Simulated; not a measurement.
# The cost of calculations on SiPH2O2

SiPH2O2 (SMILES [O][PH2]O[Si]) has 6 atoms, and is taken here as neutral and with spin multiplicity 2. A run at the r²SCAN-D4/def2-SVP level (74 basis functions) took 12 s, on 1 thread of an AMD EPYC (Zen 3). Every run below took under a minute.

Neighbour distances: P–O 1.46 to 1.56 Å, Si–O 1.70 Å, P–H 1.39 Å. Single points, computed with an electronic-structure code. Settings: unrestricted. Each one ran with 1 thread of an AMD EPYC (Zen 3).

| Method | Basis | Energy (hartree) | Wall time | Notes |
| --- | --- | --- | --- | --- |
| r²SCAN-D4 | def2-SVP (74 functions) | −782.02521 | 12 s | no search from other starts |
| HF | STO-3G (30 functions) | −771.16755 | 2.1 s |  |

No ratio is drawn from the two times, since the runs differ in settings.

The r²SCAN-D4/def2-SVP run was launched with `dft run input.yaml --threads 1 --pin off --max-ram 2610MiB --events-out events.jsonl --progress --plain --runs-dir runs`.

Each time is the wall time of a single run on a host shared with other jobs, which makes it rough. The program was a development build of December 2026, and later builds may differ in speed. Unless noted, its times include a search for a lower state from other starts. Results belong to these settings; their convergence is not shown here.
